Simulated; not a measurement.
What HF and r²SCAN cost for AlSiPH5

AlSiPH5 (SMILES [AlH+][SiH-][PH3+]) has 8 atoms, and is taken here with a charge of +1 and with spin multiplicity 1. A run at the r²SCAN-D4/def2-SVP level (79 basis functions) finished in 3.6 s, on 1 thread of an Intel Xeon at 2.5 GHz (Skylake/Cascade Lake). Every run below took under ten seconds.

Neighbour distances include: Si–P 2.47 Å, Al–Si 2.39 Å, P–H 1.38 to 1.39 Å, Si–H 1.54 Å. Single points, run with an electronic-structure code. Each one ran with 1 thread of an Intel Xeon at 2.5 GHz (Skylake/Cascade Lake).

Method     Basis                    Energy (hartree)  HOMO–LUMO gap (eV)  Wall time  Notes
r²SCAN-D4  def2-SVP (79 functions)  −875.59525        3.37                3.6 s      no search from other starts
HF         STO-3G (32 functions)    −864.23248        –                   0.45 s

No ratio is drawn from the two times, since the runs differ in settings.

The r²SCAN-D4/def2-SVP run was launched with:
    dft run input.yaml --threads 1 --pin off --max-ram 2610MiB --events-out events.jsonl --progress --plain --runs-dir runs

Each time is the wall time of a single run on a host shared with other jobs, which makes it rough. The program was a development build of December 2026, and later builds may differ in speed. Unless noted, its times include a search for a lower state from other starts. The results hold for the settings shown, and need not be converged.
